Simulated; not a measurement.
# How long does CCSD(T) take for CH4B2Si?

CH4B2Si has 8 atoms, and is taken here as neutral and with spin multiplicity 1. A run at the CCSD(T)/def2-TZVPP level (191 basis functions) took 38 s, on 2 threads of an Arm Neoverse V2. Every run below took under a minute.

Neighbour distances: B–Si 1.84 Å, B–C 1.36 to 1.45 Å, Si–H 1.48 Å, B–H 1.20 Å. Single points, run with an electronic-structure code. Settings: def2-TZVPP (191 functions). Each run used 2 threads of an Arm Neoverse V2.
- PBE-D4: 1.8 s; energy −379.32446 hartree
- r²SCAN-D4: 3.7 s; energy −379.51999 hartree
- B3LYP-D4: 2.3 s; energy −379.65330 hartree
- PBE0-D4: 2.4 s; energy −379.35744 hartree, HOMO–LUMO gap 3.31 eV
- ωB97M-V: 7.5 s; energy −379.52588 hartree
- CCSD(T) (8 frozen orbitals): 38 s; energy −378.92195 hartree, correlation energy −0.53098 hartree

At the same numerical settings on the same kind of machine, r²SCAN-D4 took about 2.1 times as long as PBE-D4, ωB97M-V about 4.3 times and CCSD(T) about 22 times.

The CCSD(T) run was launched with `dft run in.yaml --threads 2 --pin off --events-out ev --progress --plain --max-ram 4352MiB`.

Each time is the wall time of a single run on a host shared with other jobs, which makes it rough. The program was a development build of December 2026, and later builds may differ in speed. Unless noted, its times include a search for a lower state from other starts. The results hold for the settings shown, and need not be converged.
